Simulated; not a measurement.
# How long does PBE0 take for C12H20Sn?

C12H20Sn has 33 atoms, and is taken here as neutral and with spin multiplicity 3, which need not be its ground state. A run at the PBE0-D4/def2-SVP level (294 basis functions) needed 28 s, on 4 threads of an Arm Neoverse V2.

Neighbour distances: Sn–C 2.19 Å, C–C 1.34 to 1.49 Å, C–H 1.09 to 1.10 Å. Single points, computed with an electronic-structure code. Settings: def2-SVP (294 functions); unrestricted; no search from other starts; core potential. Hardware for each run: 4 threads of an Arm Neoverse V2.

| Method | Energy (hartree) | Wall time | Notes |
| --- | --- | --- | --- |
| PBE-D4 | −682.40268 | 17 s | started from an earlier run |
| r²SCAN-D4 | −682.81803 | 32 s | started from an earlier run |
| PBE0-D4 | −682.48319 | 28 s |  |

No ratio to PBE-D4 is drawn for r²SCAN-D4 or PBE0-D4, because of different settings or a start from an earlier run.

The PBE0-D4 run was launched with `dft run in.yaml --threads 4 --pin off --events-out ev --progress --plain --max-ram 6963MiB`.

Times are wall-clock times, each measured once on a shared host, where other jobs can slow it. The times of the program are those of a development build of December 2026. The results hold for the settings shown, and need not be converged.
